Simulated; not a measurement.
CH5Ge at 11 levels of theory: results, times and hardware

CH5Ge has 7 atoms, and is taken here as neutral and with spin multiplicity 2. A run at the CCSD(T)/def2-SVP level (71 basis functions) took 1.6 s, on 8 threads of an Arm Neoverse V1. Every run below took under ten seconds.

Neighbour distances: Ge–C 1.92 Å, Ge–H 1.54 Å, C–H 1.10 Å. Single points, computed with an electronic-structure code. Settings: def2-SVP (71 functions); unrestricted. Hardware for each run: 8 threads of an Arm Neoverse V1.

Method   Energy (hartree)  Correlation energy (hartree)  Wall time  Notes
BLYP     −2117.76190       –                             0.42 s
SVWN5    −2114.17312       –                             0.26 s
r²SCAN   −2117.71583       –                             1.1 s
HF       −2115.79687       –                             0.26 s
B3LYP    −2117.79625       –                             0.58 s
PBE0-D4  −2117.43392       –                             0.54 s
ωB97M-V  −2117.58696       –                             1.8 s
B2PLYP   −2117.31223       –                             0.58 s     10 frozen orbitals
MP2      −2116.15194       −0.35507                      0.28 s     10 frozen orbitals
RPA@PBE  −2116.36583       −0.59906                      0.62 s     10 frozen orbitals
CCSD(T)  −2116.19139       −0.39452                      1.6 s      10 frozen orbitals

No ratio to BLYP is drawn for the higher levels, because of different settings or searches for a lower state. MP2 gives 90 % of the correlation energy of CCSD(T).

The CCSD(T) run was launched with:
    dft run run.yaml --threads 8 --pin off --max-ram 17400MiB --events-out events.jsonl --progress --plain --runs-dir runs

Times are wall-clock times, each measured once on a host shared with other jobs, which makes it rough. The program was a development build of December 2026, and later builds may differ in speed. Unless noted, its times include a search for a lower state from other starts. The results hold for the settings shown, and need not be converged.
